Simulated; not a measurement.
# The cost of calculations on Li15Nb16AlO48

The system is a supercell of composition Li15Nb16AlO48 with a charge of +1 per cell. A run at the HSE06 level (80 atoms, 1×1×1 k mesh) took 4.1 min, on 8 threads of an Arm Neoverse V2, building on an earlier run. Every run below took under five minutes.

Cell: 80 atoms, edges of 11.101 Å, angles of 55.7°, 10.90 Å³ per atom. Single points with forces, run with an electronic-structure code. Settings: a 1×1×1 k mesh; spin-polarised; total moment held. Each one ran with 8 threads of an Arm Neoverse V2.

| Method | Basis | Gap (eV) | Largest force (eV/Å) | Net moment (μB) | Wall time | Notes |
| --- | --- | --- | --- | --- | --- | --- |
| PBE | PAW (an earlier set), 420 eV | 0.26 | 0.019 | 1.00 | 6.2 s | started from an earlier run |
| r²SCAN | PAW (an earlier set), 500 eV | 0.41 | 0.176 | 1.00 | 43 s |  |
| HSE06 | PAW (an earlier set), 420 eV | 0.82 | 0.542 | 1.00 | 4.1 min | started from an earlier run; also populations, field gradients and analysis of states |

No ratio to PBE is drawn for r²SCAN or HSE06, since the runs differ in settings. From PBE to HSE06 the gap goes from 0.26 to 0.82 eV. At one k point in this cell, the results of HSE06 may be off.

The HSE06 run was launched with `dft run input.yaml --threads 8 --pin off --max-ram 19783MiB --backend cpu --events-out ev --progress --plain --runs-dir out`.

Each time is the wall time of a single run on a shared host, where other jobs can slow it. The program was a development build of December 2026, and later builds may differ in speed. With spin, its times can include a search for a lower state. Gaps lie between the cell's highest filled and lowest empty level on the k mesh. The 1×1×1 mesh is coarse, and a denser one would cost more. Results belong to these settings; their convergence is not shown here.
